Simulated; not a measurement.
What PBE and r²SCAN cost for Tl6SCl4

The system is a periodic cell of composition Tl6SCl4. A run at the r²SCAN level (22 atoms, 4×4×3 k mesh) needed 2.8 min, on 1 thread of an Arm Neoverse V2. Every run below took under five minutes.

Cell: 22 atoms, space group P4/mnc, edges of 8.513, 8.513 and 9.271 Å, angles of 90°, 30.54 Å³ per atom. Single points with forces, stress, populations and field gradients, run with an electronic-structure code. Settings: a 4×4×3 k mesh; no spin polarisation. Each run used 1 thread of an Arm Neoverse V2.

Method  Basis        Gap (eV)  Pressure (GPa)  Largest force (eV/Å)  Wall time
PBE     PAW, 420 eV  1.66      1.0             0.033                 77 s
r²SCAN  PAW, 500 eV  1.98      −0.1            0.017                 2.8 min

No ratio is drawn from the two times, since the runs differ in settings.

The r²SCAN run was launched with:
    dft run input.yaml --threads 1 --pin off --max-ram 2560MiB --backend cpu --events-out ev --progress --plain --runs-dir out

Times are wall-clock times, each measured once on a shared host, where other jobs can slow it. The program was a development build of December 2026, and later builds may differ in speed. Gaps are read on the k mesh, which can miss the band edges. Results belong to these settings; their convergence is not shown here.
